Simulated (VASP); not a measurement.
# Timings for RbPd: PBE, r²SCAN and more

The system is a crystal of composition RbPd. A run at the r²SCAN+SOC level (2 atoms, 6×6×6 k mesh) took 18 min in VASP, with 1 MPI rank on an AMD EPYC (Zen 3).

Cell: 2 atoms, space group F-43m, edges of 4.577 Å, angles of 60°, 33.90 Å³ per atom. Single points, computed with VASP 6.6.1.
- PBE (plane waves to 520 eV with PAW (Pd, Rb_sv); 7×7×7 mesh; no spin polarisation): 21 s with 1 MPI rank on an Intel Xeon Platinum 8488C (Sapphire Rapids); no gap, pressure 5.1 GPa
- PBEsol+SOC (plane waves to 520 eV with PAW (Pd, Rb_sv); 6×6×6 mesh; noncollinear spin; also populations): 1.9 min with 1 MPI rank on an Intel Xeon Platinum 8375C (Ice Lake); pressure 3.0 GPa
- r²SCAN+SOC (plane waves to 550 eV with PAW (Pd, Rb_sv); 6×6×6 mesh; noncollinear spin; also populations): 18 min with 1 MPI rank on an AMD EPYC (Zen 3); pressure 4.3 GPa

No ratio to PBE is drawn for r²SCAN+SOC, since the runs differ in hardware and settings. The time of r²SCAN+SOC includes a first step with PBE, which took 3.2 min.

Each step of the r²SCAN+SOC run was launched with `mpirun -np 1 vasp_ncl > vasp.out`.

Each time is the wall time of a single run on a host shared with other jobs, which makes it rough. Results belong to these settings; their convergence is not shown here.
